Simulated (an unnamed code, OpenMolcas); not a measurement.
What PBE and CCSD(T) cost for SiNH4F

SiNH4F (SMILES N[SiH2]F) has 7 atoms, and is taken here as neutral and with spin multiplicity 3, which need not be its ground state. A run at the CCSD(T)/aug-cc-pVDZ level (109 basis functions) needed 71 s in the unnamed code, on 1 thread of an Intel Xeon 6975P-C (Granite Rapids).

Neighbour distances: Si–F 1.60 Å, Si–N 1.70 Å, Si–H 1.48 Å, N–H 1.01 Å. Single points, computed with the unnamed code. Settings: aug-cc-pVDZ (109 functions); unrestricted. Hardware for each run: 1 thread of an Intel Xeon 6975P-C (Granite Rapids).

Method    Energy (hartree)  Correlation energy (hartree)  Wall time  Notes
BLYP      −446.32695        –                             11 s
PBE       −446.04415        –                             10 s
r²SCAN    −446.26454        –                             17 s
HF        −445.05615        –                             23 s
B3LYP     −446.38589        –                             9.9 s
PBE0      −446.07905        –                             11 s
ωB97M-V   −446.28030        –                             51 s
PBE-QIDH  −445.93958        –                             18 s       7 frozen orbitals
MP2       −445.51105        −0.45490                      15 s       7 frozen orbitals
RPA@PBE   −445.78306        −0.77522                      18 s       7 frozen orbitals
CCSD(T)   −445.55974        −0.50359                      71 s       7 frozen orbitals

No ratio to PBE is drawn for the higher levels, because of different settings or searches for a lower state. MP2 gives 90 % of the correlation energy of CCSD(T).

The geometry is the same as above. Single points, run with OpenMolcas 26.06. Settings: aug-cc-pVDZ (109 functions); unrestricted. Each run used 1 thread of an AMD EPYC 9R45 (Zen 5).

Method  Energy (hartree)  Dipole (D)
PBE     −446.04415        2.14
r²SCAN  −446.26455        2.36
HF      −445.05615        3.98
PBE0    −446.07905        2.42

The CCSD(T) run was launched with:
    dft run molecule.yaml --threads 1 --pin off --max-ram 3480MiB --events-out events.jsonl --progress --plain --runs-dir runs

Times are wall-clock times, each measured once on a host shared with other jobs, which makes it rough. The unnamed code was a development build of December 2026, and later builds may differ in speed. Unless noted, its times include a search for a lower state from other starts. Results belong to these settings; their convergence is not shown here.
